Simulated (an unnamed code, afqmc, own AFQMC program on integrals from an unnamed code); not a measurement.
AlBHCl: results and run times by method

AlBHCl has 4 atoms, and is taken here as neutral and with spin multiplicity 1. A run at the CCSDT(Q)/cc-pVDZ level (55 basis functions) finished in 5.6 min in the unnamed code, on 1 thread of an Arm Neoverse N1.

Neighbour distances: B–Cl 1.78 Å, Al–B 2.21 Å, B–H 1.20 Å. Single points, run with the unnamed code. Settings: cc-pVDZ (55 functions). Each one ran with 1 thread of an Arm Neoverse N1.

Method         Energy (hartree)  Correlation energy (hartree)  Wall time  Notes
PBE            −727.67717        –                             17 s       unrestricted
B97M-V         −727.88192        –                             61 s       unrestricted
r²SCAN         −727.96611        –                             36 s       unrestricted
HF             −726.66675        –                             2.8 s      unrestricted
B3LYP          −728.08692        –                             6.0 s      unrestricted
PBE0           −727.74574        –                             13 s       unrestricted
ωB97M-V        −728.00159        –                             16 s       unrestricted
B2PLYP         −727.75194        –                             12 s       11 frozen orbitals; unrestricted
MP2            −726.91561        −0.24886                      2.7 s      11 frozen orbitals; unrestricted
RPA@PBE        −727.10851        −0.46564                      22 s       11 frozen orbitals; unrestricted
MRCISD+Q(8,8)  −726.96738        –                             59 s       frozen core
CCSD(T)        −726.97006        −0.30331                      12 s       11 frozen orbitals; unrestricted
CCSDT(Q)       −726.97206        −0.30531                      5.6 min    11 frozen orbitals; unrestricted

No ratio to PBE is drawn for the higher levels, because of different settings or searches for a lower state. ⟨S²⟩ of the unrestricted determinant reaches 0.45, against 0.00 for a pure spin state. CCSDT(Q) lies 2.00 millihartree below CCSD(T). The T1 diagnostic reaches 0.085, so coupled cluster is less dependable here than usual.

The geometry is the same as above. Single point, computed with afqmc (an in-house AFQMC program). Settings: cc-pVDZ (55 functions); unrestricted; 14 correlated electrons; integrals made beforehand. AFQMC/HF (phaseless, with the HF trial state; statistical error 2.12 millihartree) result: energy −726.96951 hartree.

The CCSDT(Q) run was launched with:
    dft run in.yaml --threads 1 --pin off --events-out ev --progress --plain --max-ram 2393MiB

Each time is the wall time of a single run on a shared host, where other jobs can slow it. The unnamed code was a development build of December 2026, and later builds may differ in speed. Unless noted, its times include a search for a lower state from other starts. Results belong to these settings; their convergence is not shown here.
